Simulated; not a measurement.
# C5H11N at 2 levels of theory: results, times and hardware

C5H11N (SMILES NC1CCCC1) has 17 atoms, and is taken here as neutral and with spin multiplicity 3, which need not be its ground state. A run at the B3LYP/6-31G* level (112 basis functions) needed 39 s, on 1 thread of an Arm Neoverse V2.

Neighbour distances: C–N 1.45 Å, C–C 1.52 to 1.55 Å, N–H 1.01 Å, C–H 1.09 to 1.10 Å. Single points, computed with an electronic-structure code. Settings: unrestricted. Hardware for each run: 1 thread of an Arm Neoverse V2.

| Method | Basis | Energy (hartree) | Wall time |
| --- | --- | --- | --- |
| HF | 3-21G (76 functions) | −248.52973 | 6.0 s |
| B3LYP | 6-31G* (112 functions) | −251.64654 | 39 s |

No cost ratio is given, since the runs differ in settings.

The B3LYP/6-31G* run was launched with `dft run input.yaml --threads 1 --pin off --max-ram 3480MiB --events-out events.jsonl --progress --plain --runs-dir runs`.

Each time is the wall time of a single run on a host shared with other jobs, which makes it rough. The times of the program are those of a development build of December 2026. Unless noted, its times include a search for a lower state from other starts. The results hold for the settings shown, and need not be converged.
